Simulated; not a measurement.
# Timings for Ta16N16F: LDA, r²SCAN and more

The system is a supercell of composition Ta16N16F. A run at the r²SCAN level (33 atoms, 3×3×3 k mesh) finished in 16 s, on 8 threads of an Intel Xeon 6975P-C (Granite Rapids). Every run below took under a minute.

Cell: 33 atoms, edges of 7.648 Å, angles of 109.5°, 10.44 Å³ per atom. Single points with forces, computed with an electronic-structure code. Settings: a 3×3×3 k mesh; no spin polarisation. Hardware for each run: 8 threads of an Intel Xeon 6975P-C (Granite Rapids).
- LDA (plane waves to 420 eV with PAW (an earlier set)): 9.6 s; no gap, largest force 0.188 eV/Å
- PBEsol (plane waves to 420 eV with PAW (an earlier set)): 9.6 s; no gap, largest force 0.091 eV/Å
- r²SCAN (plane waves to 500 eV with PAW (an earlier set)): 16 s; no gap, largest force 0.454 eV/Å

No ratio to LDA is drawn for r²SCAN, since the runs differ in settings.

The r²SCAN run was launched with `dft run input.yaml --threads 8 --pin off --max-ram 18841MiB --backend cpu --events-out ev --progress --plain --runs-dir out`.

Times are wall-clock times, each measured once on a shared host, where other jobs can slow it. The program was a development build of December 2026, and later builds may differ in speed. Results belong to these settings; their convergence is not shown here.
